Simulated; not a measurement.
# The cost of calculations on CHCl2Si

CHCl2Si has 5 atoms, and is taken here with a charge of +1 and with spin multiplicity 1. A run at the CCSD(T)/def2-TZVPP level (171 basis functions) finished in 36 s, on 2 threads of an Arm Neoverse V2. Every run below took under a minute.

Neighbour distances: Si–Cl 2.41 Å, C–Cl 1.58 Å, Si–C 1.75 Å, Cl–H 1.30 Å. Single points, run with an electronic-structure code. Settings: def2-TZVPP (171 functions). Hardware for each run: 2 threads of an Arm Neoverse V2.
- PBE-D4: 2.2 s; energy −1247.66903 hartree
- r²SCAN-D4: 4.3 s; energy −1248.11282 hartree
- B3LYP-D4: 2.8 s; energy −1248.28125 hartree
- PBE0-D4: 2.8 s; energy −1247.75459 hartree, HOMO–LUMO gap 2.63 eV
- ωB97M-V: 12 s; energy −1248.15010 hartree
- CCSD(T) (16 frozen orbitals): 36 s; energy −1246.71376 hartree, correlation energy −0.70207 hartree

At the same numerical settings on the same kind of machine, r²SCAN-D4 took about 2.0 times as long as PBE-D4, ωB97M-V about 5.4 times and CCSD(T) about 16 times.

The CCSD(T) run was launched with `dft run in.yaml --threads 2 --pin off --events-out ev --progress --plain --max-ram 4352MiB`.

Times are wall-clock times, each measured once on a shared host, where other jobs can slow it. The times of the program are those of a development build of December 2026. Unless noted, its times include a search for a lower state from other starts. Results belong to these settings; their convergence is not shown here.
